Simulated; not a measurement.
# Timings for GeSi2H8S: r²SCAN, CCSD(T) and more

GeSi2H8S (SMILES [SiH3][SiH](S)[GeH3]) has 12 atoms, and is taken here as neutral and with spin multiplicity 1. A run at the CCSD(T)/def2-SVP level (126 basis functions) finished in 28 s, on 2 threads of an Intel Xeon at 2.5 GHz (Skylake/Cascade Lake). Every run below took under a minute.

Neighbour distances include: Ge–Si 2.40 Å, Si–S 2.18 Å, Si–Si 2.35 Å, Ge–H 1.54 to 1.55 Å. Single points, run with an electronic-structure code. Each run used 2 threads of an Intel Xeon at 2.5 GHz (Skylake/Cascade Lake).
- MP2 (def2-TZVPP, 286 functions; 24 frozen orbitals): 26 s; energy −3056.17481 hartree, correlation energy −0.69617 hartree
- CCSD(T) (def2-SVP, 126 functions; 24 frozen orbitals): 28 s; energy −3055.52370 hartree, correlation energy −0.65496 hartree

No ratio is drawn from the two times, since the runs differ in settings.

Another geometry was used too. Neighbour distances include: Ge–Si 2.36 Å, Si–S 2.17 Å, Si–Si 2.33 Å, Ge–H 1.50 Å. Single point, computed with an electronic-structure code. Settings: def2-SVP (126 functions); no search from other starts. r²SCAN-D4 took 8.0 s on 2 threads of an Intel Xeon at 2.5 GHz (Skylake/Cascade Lake). Result: energy −3058.35072 hartree, HOMO–LUMO gap 4.97 eV.

The CCSD(T)/def2-SVP run was launched with `dft run input.yaml --threads 2 --pin off --max-ram 5220MiB --events-out events.jsonl --progress --plain --runs-dir runs`.

Each time is the wall time of a single run on a host shared with other jobs, which makes it rough. The times of the program are those of a development build of December 2026. Unless noted, its times include a search for a lower state from other starts. Results belong to these settings; their convergence is not shown here.
